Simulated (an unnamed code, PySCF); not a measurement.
# The cost of calculations on C5H5NS2

C5H5NS2 (SMILES C=Nc1ccc(S)s1) has 13 atoms, and is taken here as neutral and with spin multiplicity 1.

Neighbour distances include: C–S 1.72 to 1.79 Å, C–N 1.26 to 1.34 Å, C–C 1.37 to 1.40 Å, S–H 1.33 Å. Single points, run with the unnamed code. Hardware for each run: 4 threads of an Arm Neoverse V2.

| Method | Basis | Energy (hartree) | Wall time | Notes |
| --- | --- | --- | --- | --- |
| r²SCAN-D4 | def2-SVP (145 functions) | −1044.01187 | 1.8 s | no search from other starts |
| HF | STO-3G (53 functions) | −1029.95431 | 0.20 s |  |

No cost ratio is given, since the runs differ in settings.

Another geometry was used too. Neighbour distances include: C–S 1.73 to 1.79 Å, C–N 1.26 to 1.34 Å, C–C 1.37 to 1.40 Å, S–H 1.33 Å. TDDFT calculation with polarisability, run with PySCF 2.14.0 (with in-house routines). Settings: IGLO-II (232 functions); density fitting; PBE0 (6 singlets and 5 triplets; Tamm–Dancoff). Result: lowest singlet excitation 4.18 eV, HOMO–LUMO gap 4.31 eV.

The r²SCAN-D4/def2-SVP run was launched with `dft run input.yaml --threads 4 --pin off --max-ram 7830MiB --events-out events.jsonl --progress --plain --runs-dir runs`.

Times are wall-clock times, each measured once on a shared host, where other jobs can slow it. The unnamed code was a development build of December 2026, and later builds may differ in speed. Unless noted, its times include a search for a lower state from other starts. Results belong to these settings; their convergence is not shown here.
